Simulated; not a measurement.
Timings for C8H10F4O4: PBE and PBE0

C8H10F4O4 has 26 atoms, and is taken here with a charge of −1 and with spin multiplicity 2. A run at the PBE0-D4/def2-SVP level (274 basis functions) finished in 15 s, on 4 threads of an Arm Neoverse V2.

Neighbour distances: C–F 1.35 to 1.36 Å, C–O 1.20 to 1.46 Å, C–C 1.51 to 1.54 Å, C–H 1.10 Å. Single points, computed with an electronic-structure code. Settings: def2-SVP (274 functions); unrestricted; no search from other starts. Hardware for each run: 4 threads of an Arm Neoverse V2.

Method   Energy (hartree)  Wall time  Notes
PBE-D4   −1009.33352       10 s       started from an earlier run
PBE0-D4  −1009.35483       15 s

No cost ratio is given, since the runs differ in settings. The highest filled level lies above zero in at least one run, where the extra charge is then held only by the finite basis.

The PBE0-D4 run was launched with:
    dft run in.yaml --threads 4 --pin off --events-out ev --progress --plain --max-ram 6963MiB

Times are wall-clock times, each measured once on a host shared with other jobs, which makes it rough. The times of the program are those of a development build of December 2026. The results hold for the settings shown, and need not be converged.
